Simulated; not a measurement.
# What r²SCAN and CCSD(T) cost for C4H3ClF2O

C4H3ClF2O (SMILES O=C=C(CCl)C(F)F) has 11 atoms, and is taken here as neutral and with spin multiplicity 1. A run at the CCSD(T)/def2-SVP level (131 basis functions) needed 27 s, on 4 threads of an Arm Neoverse V1. Every run below took under a minute.

Neighbour distances include: C–Cl 1.83 Å, C–F 1.36 Å, C–O 1.16 Å, C–C 1.33 to 1.50 Å. Single points, run with an electronic-structure code. Each run used 4 threads of an Arm Neoverse V1.
- MP2 (def2-TZVPP, 301 functions; 12 frozen orbitals): 7.5 s; energy −888.15564 hartree, correlation energy −1.54186 hartree
- CCSD(T) (def2-SVP, 131 functions; 12 frozen orbitals): 27 s; energy −887.21769 hartree, correlation energy −1.27761 hartree

No ratio is drawn from the two times, since the runs differ in settings.

Another geometry was used too. Neighbour distances include: C–Cl 1.80 Å, C–F 1.35 to 1.36 Å, C–O 1.15 Å, C–C 1.31 to 1.51 Å. Single point, computed with an electronic-structure code. Settings: def2-SVP (131 functions); no search from other starts. r²SCAN-D4 took 1.8 s on 4 threads of an Arm Neoverse V1. Result: energy −888.59768 hartree.

The CCSD(T)/def2-SVP run was launched with `dft run input.yaml --threads 4 --pin off --max-ram 7830MiB --events-out events.jsonl --progress --plain --runs-dir runs`.

Times are wall-clock times, each measured once on a shared host, where other jobs can slow it. The program was a development build of December 2026, and later builds may differ in speed. Unless noted, its times include a search for a lower state from other starts. Results belong to these settings; their convergence is not shown here.
